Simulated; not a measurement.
# What r²SCAN and CCSD(T) cost for C4H8B2S

C4H8B2S (SMILES CBSBC#CC) has 15 atoms, and is taken here as neutral and with spin multiplicity 1. A run at the CCSD(T)/def2-SVP level (142 basis functions) finished in 21 s, on 4 threads of an Arm Neoverse V1. Every run below took under a minute.

Neighbour distances include: B–S 1.82 to 1.83 Å, C–C 1.24 to 1.45 Å, B–C 1.50 to 1.56 Å, C–H 1.11 Å. Single points, run with an electronic-structure code. Each run used 4 threads of an Arm Neoverse V1.

| Method | Basis | Energy (hartree) | Correlation energy (hartree) | Wall time | Notes |
| --- | --- | --- | --- | --- | --- |
| MP2 | def2-TZVPP (340 functions) | −604.13760 | −1.01950 | 7.8 s | 11 frozen orbitals |
| CCSD(T) | def2-SVP (142 functions) | −603.69344 | −0.93319 | 21 s | 11 frozen orbitals |

No ratio is drawn from the two times, since the runs differ in settings.

Another geometry was used too. Neighbour distances include: B–S 1.79 to 1.80 Å, C–C 1.21 to 1.44 Å, B–C 1.49 to 1.57 Å, C–H 1.09 Å. Single point, run with an electronic-structure code. Settings: def2-SVP (142 functions); no search from other starts. r²SCAN-D4 took 1.7 s on 4 threads of an Arm Neoverse V1. Result: energy −604.68718 hartree.

The CCSD(T)/def2-SVP run was launched with `dft run input.yaml --threads 4 --pin off --max-ram 7830MiB --events-out events.jsonl --progress --plain --runs-dir runs`.

Times are wall-clock times, each measured once on a shared host, where other jobs can slow it. The program was a development build of December 2026, and later builds may differ in speed. Unless noted, its times include a search for a lower state from other starts. Results belong to these settings; their convergence is not shown here.
